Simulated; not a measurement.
# SrSi17N24 at 2 levels of theory: results, times and hardware

The system is a supercell of composition SrSi17N24. A run at the HSE06 level (42 atoms, 1×1×1 shifted k mesh) took 35 s, on 7 threads of an Arm Neoverse V2. Every run below took under a minute.

Starting cell: 42 atoms, edges of 7.625, 7.625 and 8.731 Å, angles of 90°, 90° and 120°, 10.47 Å³ per atom. Relaxation of the atoms, computed with an electronic-structure code. Further output: populations. Settings: plane waves to 420 eV with PAW; a 1×1×1 shifted k mesh; no spin polarisation; symmetry off. PBEsol took 38 s on 7 threads of an Arm Neoverse V2. Result: gap 3.61 eV.

Cell: 42 atoms, edges of 7.625, 7.625 and 8.731 Å, angles of 90°, 90° and 120°, 10.47 Å³ per atom. Its atoms' positions may differ from those above. Single point with forces, populations and analysis of states, computed with an electronic-structure code. Settings: plane waves to 420 eV with PAW; a 1×1×1 shifted k mesh; no spin polarisation; symmetry off. HSE06 took 35 s on 7 threads of an Arm Neoverse V2. Result: gap 5.18 eV, largest force 0.398 eV/Å.

The HSE06 run was launched with `dft run in.yaml --threads 7 --pin off --max-ram 13300MiB --runs-dir r --events-out ev --progress --plain`.

Each time is the wall time of a single run on a shared host, where other jobs can slow it. The times of the program are those of a development build of December 2026. Gaps lie between the cell's highest filled and lowest empty level on the k mesh. The 1×1×1 mesh is coarse, and a denser one would cost more. The results hold for the settings shown, and need not be converged.
